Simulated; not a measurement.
# C5H6BCl at 3 levels of theory: results, times and hardware

C5H6BCl has 13 atoms, and is taken here as neutral and with spin multiplicity 1. A run at the CCSD(T)/def2-SVP level (132 basis functions) finished in 29 s, on 2 threads of an Arm Neoverse V2. Every run below took under a minute.

Neighbour distances include: C–Cl 1.72 Å, C–C 1.40 to 1.45 Å, B–C 1.73 to 1.74 Å, C–H 1.09 Å. Single points, run with an electronic-structure code. Each run used 2 threads of an Arm Neoverse V2.

| Method | Basis | Energy (hartree) | Correlation energy (hartree) | Wall time | Notes |
| --- | --- | --- | --- | --- | --- |
| MP2 | def2-TZVPP (312 functions) | −678.14318 | −1.10972 | 14 s | 11 frozen orbitals |
| CCSD(T) | def2-SVP (132 functions) | −677.62092 | −0.98302 | 29 s | 11 frozen orbitals |

No cost ratio is given, since the runs differ in settings.

Another geometry was used too. Neighbour distances include: C–Cl 1.72 Å, C–C 1.39 to 1.46 Å, B–C 1.71 to 1.72 Å, C–H 1.07 Å. Single point, run with an electronic-structure code. Settings: def2-SVP (132 functions); no search from other starts. r²SCAN-D4 took 2.8 s on 2 threads of an Arm Neoverse V2. Result: energy −678.67054 hartree, HOMO–LUMO gap 3.40 eV.

The CCSD(T)/def2-SVP run was launched with `dft run input.yaml --threads 2 --pin off --max-ram 5220MiB --events-out events.jsonl --progress --plain --runs-dir runs`.

Times are wall-clock times, each measured once on a host shared with other jobs, which makes it rough. The program was a development build of December 2026, and later builds may differ in speed. Unless noted, its times include a search for a lower state from other starts. Results belong to these settings; their convergence is not shown here.
